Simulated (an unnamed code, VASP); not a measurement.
# Timings for GaBN2: PBE and HSE06

The system is a crystal of composition GaBN2. A run at the HSE06 level (4 atoms, 6×6×4 k mesh) took 20 min in VASP, with 4 MPI ranks on an Intel Xeon Platinum 8375C (Ice Lake).

Starting cell: 4 atoms, space group P-4m2, edges of 2.973, 2.973 and 4.189 Å, angles of 90°, 9.26 Å³ per atom. Relaxation of cell and atoms, computed with the unnamed code. Settings: plane waves to 420 eV with PAW; a 6×6×6 k mesh; no spin polarisation; PBE. Result: relaxed volume 8.58 Å³/atom, gap 3.14 eV.

Another cell: 4 atoms, space group P-4m2, edges of 2.883, 2.883 and 4.219 Å, angles of 90°, 8.77 Å³ per atom. Single point with forces, stress and fields on a grid, computed with VASP 6.6.1. Settings: plane waves to 520 eV with PAW (B, Ga_d, N); a 6×6×4 k mesh; no spin polarisation. HSE06 took 20 min with 4 MPI ranks on an Intel Xeon Platinum 8375C (Ice Lake). Result: gap 4.49 eV, pressure −12.2 GPa, largest force 0.038 eV/Å.

The time of HSE06 includes a first step with PBE, which took 7.1 s.

Each step of the HSE06 run was launched with `mpirun -np 4 vasp_std > vasp.out`.

Times are wall-clock times, each measured once on a shared host, where other jobs can slow it. The unnamed code was a development build of December 2026. Gaps are read on the k mesh, which can miss the band edges. Results belong to these settings; their convergence is not shown here.
